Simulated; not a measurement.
# HfSiH4O4I4 at 10 levels of theory: results, times and hardware

HfSiH4O4I4 has 14 atoms, and is taken here as neutral and with spin multiplicity 1. A run at the CCSD(T)/def2-SVP level (205 basis functions) finished in 13 s, on one NVIDIA H100 GPU and 4 threads of an AMD EPYC 7R13 (Zen 3). Every run below took under a minute.

Neighbour distances: Hf–I 2.70 to 2.75 Å, Hf–O 2.30 Å, Si–O 1.63 to 1.72 Å, O–H 0.96 to 0.97 Å. Single points, run with an electronic-structure code. Settings: core potential. Each one ran with one NVIDIA H100 GPU and 4 threads of an AMD EPYC 7R13 (Zen 3).

| Method | Basis | Energy (hartree) | Dipole (D) | Wall time | Notes |
| --- | --- | --- | --- | --- | --- |
| LDA | def2-TZVPP | −1827.28631 | 3.47 | 6.5 s | also forces |
| PBE-D4 | def2-TZVPP | −1831.86409 | 3.56 | 6.6 s | also forces |
| B97M-V | def2-TZVPP | −1832.12376 | 3.72 | 11 s | also forces |
| r²SCAN-D4 | def2-TZVPP | −1832.67682 | 3.80 | 8.9 s | also forces |
| B3LYP-D4 | def2-TZVPP | −1832.78762 | 3.77 | 8.6 s | also forces |
| PBE0-D4 | def2-TZVPP | −1831.96259 | 3.78 | 7.5 s | also forces |
| ωB97M-V | def2-TZVPP | −1832.10250 | 4.03 | 8.4 s | also forces |
| PBE-QIDH | def2-TZVPP | −1831.14979 | – | 4.8 s |  |
| MP2 | def2-TZVPP | −1828.95029 | – | 5.0 s |  |
| CCSD(T) | def2-SVP (205 functions) | −1826.60321 | – | 13 s |  |

No ratio to PBE-D4/def2-TZVPP is drawn for the higher levels, because of different settings or a GPU on a shared host.

Each time is the wall time of a single run on a shared host, where other jobs can slow it. Other jobs may have used the GPU too. The times of the program are those of a development build of December 2026. Unless noted, its times include a search for a lower state from other starts. Results belong to these settings; their convergence is not shown here.
